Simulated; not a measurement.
# Timings for Sr3V2O8: PBE, HSE06 and more

The system is a crystal of composition Sr3V2O8. A run at the HSE06 level (13 atoms, 4×4×4 k mesh) needed 1.8 min, on one NVIDIA H100 GPU and 2 threads of an AMD EPYC 7R13 (Zen 3). Every run below took under five minutes.

Cell: 13 atoms, space group R-3m, edges of 7.447 Å, angles of 44.2°, 14.06 Å³ per atom. Single points with forces, stress and bands on a path, run with an electronic-structure code. Settings: no spin polarisation. Each run used one NVIDIA H100 GPU and 2 threads of an AMD EPYC 7R13 (Zen 3).
- PBE (plane waves to 420 eV with PAW; 6×6×6 mesh): 29 s; gap 3.70 eV, pressure 3.5 GPa, largest force 0.368 eV/Å
- r²SCAN (plane waves to 500 eV with PAW; 6×6×6 mesh): 18 s; gap 4.10 eV, pressure 0.0 GPa, largest force 0.003 eV/Å
- HSE06 (plane waves to 420 eV with PAW; 4×4×4 mesh): 1.8 min; gap 5.29 eV, pressure −1.4 GPa, largest force 0.597 eV/Å
- PBE0 (plane waves to 420 eV with PAW; 4×4×4 mesh): 2.1 min; gap 6.06 eV, pressure −1.5 GPa, largest force 0.598 eV/Å

No ratio to PBE is drawn for r²SCAN, HSE06 or PBE0, since the runs differ in settings.

Starting cell: 13 atoms, space group R-3m, edges of 7.486 Å, angles of 44.7°, 14.50 Å³ per atom. Relaxations of cell and atoms, computed with an electronic-structure code. Settings: a 6×6×6 k mesh; no spin polarisation. Each one ran with 4 threads of an Intel Xeon 6975P-C (Granite Rapids).
- PBE-D3(BJ) (plane waves to 420 eV with PAW; also fields on a grid): 42 s; relaxed volume 14.09 Å³/atom, gap 3.64 eV
- r²SCAN (plane waves to 500 eV with PAW): 56 s; relaxed volume 14.06 Å³/atom, gap 4.10 eV

No cost ratio is given, since the runs differ in settings.

The r²SCAN (relaxation) run was launched with `dft run input.yaml --threads 4 --pin off --max-ram 10240MiB --backend cpu --events-out ev --progress --plain --runs-dir out`.

Each time is the wall time of a single run on a shared host, where other jobs can slow it. Other jobs may have used the GPU too. The times of the program are those of a development build of December 2026. Gaps are read on the k mesh, which can miss the band edges. The results hold for the settings shown, and need not be converged.
